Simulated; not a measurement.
# Timings for W14: LDA and r²SCAN

The system is a slab of composition W14. A run at the r²SCAN level (14 atoms, 11×11×1 k mesh) needed 5.2 min, on 4 threads of an Arm Neoverse V1.

Starting cell: 14 atoms, edges of 7.680, 3.135 and 25.114 Å, angles of 90°, 90° and 65.9°. Relaxation of the atoms, run with an electronic-structure code. Settings: plane waves to 420 eV with PAW (an earlier set); an 11×11×1 k mesh; no spin polarisation. LDA took 9.0 min on 2 threads of an Intel Xeon at 2.3 GHz. Result: no gap.

Another structure of this composition: 14 atoms, edges of 14.866, 4.482 and 20.726 Å, angles of 90°, 90° and 41.1°. Single point with forces, run with an electronic-structure code. Settings: plane waves to 500 eV with PAW (an earlier set); an 11×11×1 k mesh; no spin polarisation. r²SCAN took 5.2 min on 4 threads of an Arm Neoverse V1. Result: no gap, largest force 2.931 eV/Å.

The forces show that the atoms are well away from equilibrium.

The r²SCAN run was launched with `dft run input.yaml --threads 4 --pin off --max-ram 14336MiB --backend cpu --events-out ev --progress --plain --runs-dir out`.

Each time is the wall time of a single run on a host shared with other jobs, which makes it rough. The program was a development build of December 2026, and later builds may differ in speed. Results belong to these settings; their convergence is not shown here.
